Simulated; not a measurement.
What PBEsol and r²SCAN cost for Cs2CaCl4

The system is a crystal of composition Cs2CaCl4. A relaxation of cell and atoms at the r²SCAN+rVV10 level (7 atoms, 4×4×6 k mesh) took 85 s, on 4 threads of an Arm Neoverse V1. Every run below took under five minutes.

Starting cell: 7 atoms, space group Cmmm, edges of 8.379, 8.379 and 4.273 Å, angles of 90°, 90° and 104.4°, 41.51 Å³ per atom. Relaxation of cell and atoms, run with an electronic-structure code. Further output: fields on a grid. Settings: plane waves to 500 eV with PAW; a 4×4×6 k mesh; no spin polarisation. r²SCAN+rVV10 took 85 s on 4 threads of an Arm Neoverse V1. Result: relaxed volume 42.26 Å³/atom, gap 5.43 eV.

Starting cell: 7 atoms, edges of 8.398, 8.271 and 4.225 Å, angles of 90°, 90.1° and 105°, 40.49 Å³ per atom. Relaxation of cell and atoms, computed with an electronic-structure code. Further output: fields on a grid. Settings: plane waves to 420 eV with PAW; a 2×2×4 k mesh; no spin polarisation. PBEsol took 14 s on 4 threads of an Arm Neoverse V1. Result: relaxed volume 41.52 Å³/atom, gap 4.96 eV.

The r²SCAN+rVV10 run was launched with:
    dft run input.yaml --threads 4 --pin off --max-ram 4608MiB --backend cpu --events-out ev --progress --plain --runs-dir out

Each time is the wall time of a single run on a host shared with other jobs, which makes it rough. The program was a development build of December 2026, and later builds may differ in speed. Gaps are read on the k mesh, which can miss the band edges. Results belong to these settings; their convergence is not shown here.
